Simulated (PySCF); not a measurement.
How long does HSE06 take for C6H13N?

C6H13N (SMILES C=CCC(C)NC) has 20 atoms, and is taken here as neutral and with spin multiplicity 1. An NMR calculation at the HSE06/pcSseg-1 level (184 basis functions) finished in 53 s in PySCF, on 1 thread of an Arm Neoverse V1. Every run below took under five minutes.

Neighbour distances: C–N 1.45 to 1.46 Å, C–C 1.32 to 1.54 Å, N–H 1.02 Å, C–H 1.08 to 1.11 Å. NMR calculations with field gradients, computed with PySCF 2.14.0 (with in-house routines). Settings: density fitting. Hardware for each run: 1 thread of an Arm Neoverse V1.

Method  Basis                         Mean C shielding (ppm)  Mean H shielding (ppm)  HOMO–LUMO gap (eV)  Wall time  Notes
OLYP    ANO-RCC-VDZP (163 functions)  117.4                   29.08                   4.36                2.1 min    also a triplet excitation
HSE06   pcSseg-1 (184 functions)      113.2                   29.05                   6.01                53 s
PBE0    pcSseg-1 (184 functions)      114.0                   29.05                   6.80                27 s

No ratio to OLYP/ANO-RCC-VDZP is drawn for HSE06/pcSseg-1 or PBE0/pcSseg-1, since the runs differ in settings.

Times are wall-clock times, each measured once on a shared host, where other jobs can slow it. The results hold for the settings shown, and need not be converged.
